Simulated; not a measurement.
Timings for Pt2: PBE, B2PLYP and more

Pt2 (SMILES [Pt][Pt]) has 2 atoms, and is taken here as neutral and with spin multiplicity 1. A run at the B2PLYP/def2-TZVPP level (112 basis functions) needed 7.4 s, on 4 threads of an Intel Xeon at 2.5 GHz (Skylake/Cascade Lake).

Neighbour distances: Pt–Pt 2.31 Å. Single points, run with an electronic-structure code. Settings: core potential. Each one ran with 4 threads of an Intel Xeon at 2.5 GHz (Skylake/Cascade Lake).

Method     Basis                       Energy (hartree)  Wall time  Notes
LDA        def2-TZVPP (112 functions)  −238.28053        8.6 s
PBE-D4     def2-TZVPP (112 functions)  −238.71910        9.6 s
r²SCAN-D4  def2-TZVPP (112 functions)  −238.71139        22 s
B3LYP-D4   def2-TZVPP (112 functions)  −238.70497        4.1 s
PBE0-D4    def2-SVP (64 functions)     −238.57256        2.3 s
ωB97M-V    def2-TZVPP (112 functions)  −238.40443        24 s
B2PLYP     def2-TZVPP (112 functions)  −238.34677        7.4 s      no frozen orbitals

At the same numerical settings on the same kind of machine, r²SCAN-D4/def2-TZVPP took about 2.3 times as long as PBE-D4/def2-TZVPP, ωB97M-V/def2-TZVPP about 2.5 times and B2PLYP/def2-TZVPP about 0.77 times. A ratio under one can come from fewer iterations or a quieter host. No ratio to PBE-D4/def2-TZVPP is drawn for PBE0-D4/def2-SVP, since the runs differ in settings.

The B2PLYP/def2-TZVPP run was launched with:
    dft run input.yaml --threads 4 --pin off --max-ram 10240MiB --backend cpu --events-out ev --progress --plain --runs-dir out

Each time is the wall time of a single run on a shared host, where other jobs can slow it. The times of the program are those of a development build of December 2026. Unless noted, its times include a search for a lower state from other starts. Results belong to these settings; their convergence is not shown here.
